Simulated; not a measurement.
BNSeF at 4 levels of theory: results, times and hardware

BNSeF (SMILES FB=[N+]=[Se]) has 4 atoms, and is taken here with a charge of +1 and with spin multiplicity 1. A run at the CCSD(T)/def2-TZVPP level (141 basis functions) needed 20 s, on 1 thread of an Arm Neoverse V1.

Neighbour distances: N–Se 1.67 Å, B–F 1.25 Å, B–N 1.28 Å. Single points, run with an electronic-structure code. Each one ran with 1 thread of an Arm Neoverse V1.

Method     Basis                    Energy (hartree)  Wall time  Notes
r²SCAN-D4  def2-SVP (74 functions)  −2580.14265       6.0 s      no search from other starts
HF         STO-3G (33 functions)    −2549.48410       3.0 s

No ratio is drawn from the two times, since the runs differ in settings.

Another geometry was used too. Neighbour distances: N–Se 1.67 Å, B–F 1.25 Å, B–N 1.30 Å. Single point, run with an electronic-structure code. Settings: def2-TZVPP (141 functions). CCSD(T) (12 frozen orbitals) took 20 s on 1 thread of an Arm Neoverse V1. Result: energy −2578.99445 hartree, correlation energy −0.80276 hartree.

Another geometry was used too. Neighbour distances: N–Se 1.68 Å, B–F 1.25 Å, B–N 1.29 Å. Single point, computed with an electronic-structure code. Settings: def2-TZVPD (171 functions). PBE0 took 5.4 s on 1 thread of an Arm Neoverse V1. Result: energy −2580.26873 hartree.

The CCSD(T)/def2-TZVPP run was launched with:
    dft run input.yaml --threads 1 --pin off --max-ram 2610MiB --events-out events.jsonl --progress --plain --runs-dir runs

Times are wall-clock times, each measured once on a host shared with other jobs, which makes it rough. The times of the program are those of a development build of December 2026. Unless noted, its times include a search for a lower state from other starts. The results hold for the settings shown, and need not be converged.
